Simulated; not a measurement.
# How long does RPA@PBE take for C17H6N2?

C17H6N2 (SMILES CN(C)C#CC#CC#CC#CC#CC#CC#CC#N) has 25 atoms, and is taken here as neutral and with spin multiplicity 1. A run at the RPA@PBE/def2-SVP level (296 basis functions) needed 13 s, on 8 threads of an Arm Neoverse V1, building on an earlier run. Every run below took under a minute.

Neighbour distances: C–N 1.18 to 1.46 Å, C–C 1.25 to 1.36 Å, C–H 1.10 to 1.11 Å. Single points, computed with an electronic-structure code. Settings: no search from other starts. Hardware for each run: 8 threads of an Arm Neoverse V1.

| Method | Basis | Energy (hartree) | Correlation energy (hartree) | HOMO–LUMO gap (eV) | Dipole (D) | Wall time | Notes |
| --- | --- | --- | --- | --- | --- | --- | --- |
| PBE-D4 | def2-SVP (296 functions) | −759.07959 | – | 1.20 | – | 3.0 s | started from an earlier run |
| r²SCAN-D4 | def2-TZVP (625 functions) | −760.35880 | – | 1.33 | 19.94 | 14 s | density fitting; started from an earlier run; also forces |
| HF | 6-31G (183 functions) | −755.39938 | – | 7.05 | – | 11 s |  |
| B3LYP-D4 | 6-31G (183 functions) | −760.36167 | – | 2.19 | – | 3.4 s |  |
| HSE06-D4 | def2-TZVP (625 functions) | −759.82191 | – | 1.77 | – | 21 s | density fitting; started from an earlier run |
| PBE0-D4 | def2-SVP (296 functions) | −759.05132 | – | 2.38 | – | 5.5 s | started from an earlier run |
| MP2 | def2-SVP (296 functions) | −757.59527 | −2.50946 | – | – | 25 s | 19 frozen orbitals; started from an earlier run |
| RPA@PBE | def2-SVP (296 functions) | −758.66444 | −3.74924 | – | – | 13 s | 19 frozen orbitals; started from an earlier run |

With matching settings and hardware, B3LYP-D4/6-31G took about 0.31 times as long as HF/6-31G. A ratio under one can come from fewer iterations or a quieter host. No ratio to HF/6-31G is drawn for the other higher levels, since the runs differ in settings.

The RPA@PBE/def2-SVP run was launched with `dft run in.yaml --threads 8 --pin off --events-out ev --progress --plain --max-ram 19148MiB`.

Times are wall-clock times, each measured once on a host shared with other jobs, which makes it rough. The times of the program are those of a development build of December 2026. Results belong to these settings; their convergence is not shown here.
